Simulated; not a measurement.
# What PBEsol and r²SCANh cost for GaSi2PH8

GaSi2PH8 has 12 atoms, and is taken here with a charge of +1 and with spin multiplicity 2. A run at the r²SCANh-D3(BJ)-ATM/cc-pVDZ level (121 basis functions) took 11 s, on 4 threads of an Arm Neoverse V2.

Neighbour distances include: Ga–P 2.31 Å, Ga–Si 2.41 Å, Si–P 2.24 Å, Ga–H 1.57 Å. Single points, run with an electronic-structure code. Settings: unrestricted. Hardware for each run: 4 threads of an Arm Neoverse V2.

| Method | Basis | Energy (hartree) | Wall time | Notes |
| --- | --- | --- | --- | --- |
| PBEsol | x2c-TZVPPall (286 functions) | −2866.82333 | 12 s | also forces |
| r²SCANh-D3(BJ)-ATM | cc-pVDZ (121 functions) | −2849.53488 | 11 s |  |

No cost ratio is given, since the runs differ in settings.

The r²SCANh-D3(BJ)-ATM/cc-pVDZ run was launched with `dft run in.yaml --threads 4 --pin off --events-out ev --progress --plain --max-ram 10444MiB`.

Times are wall-clock times, each measured once on a host shared with other jobs, which makes it rough. The program was a development build of December 2026, and later builds may differ in speed. Unless noted, its times include a search for a lower state from other starts. The results hold for the settings shown, and need not be converged.
